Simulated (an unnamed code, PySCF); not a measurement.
C3H8GeO2Si: results and run times by method

C3H8GeO2Si (SMILES CO[SiH](O)C#[C][GeH3]) has 15 atoms, and is taken here as neutral and with spin multiplicity 1. An NMR calculation at the PBE0/pcSseg-1 level (190 basis functions) finished in PySCF.

Neighbour distances include: Ge–C 1.89 Å, Si–O 1.63 Å, Si–C 1.85 Å, C–O 1.39 Å. Single points, run with the unnamed code. Each run used 4 threads of an Arm Neoverse V1.

Method     Basis                     Energy (hartree)  Wall time  Notes
r²SCAN-D4  def2-SVP (160 functions)  −2635.35381       2.3 s      no search from other starts
HF         STO-3G (60 functions)     −2601.92048       0.30 s

No ratio is drawn from the two times, since the runs differ in settings.

Another geometry was used too. Neighbour distances include: Ge–C 1.89 Å, Si–O 1.61 to 1.63 Å, Si–C 1.87 Å, C–O 1.40 Å. NMR calculation with field gradients, run with PySCF 2.14.0 (with in-house routines). Settings: pcSseg-1 (190 functions); density fitting; PBE0. Result: mean C shielding 94.3 ppm, mean H shielding 28.00 ppm, HOMO–LUMO gap 7.61 eV.

The r²SCAN-D4/def2-SVP run was launched with:
    dft run input.yaml --threads 4 --pin off --max-ram 7830MiB --events-out events.jsonl --progress --plain --runs-dir runs

Each time is the wall time of a single run on a shared host, where other jobs can slow it. The unnamed code was a development build of December 2026, and later builds may differ in speed. Unless noted, its times include a search for a lower state from other starts. The results hold for the settings shown, and need not be converged.
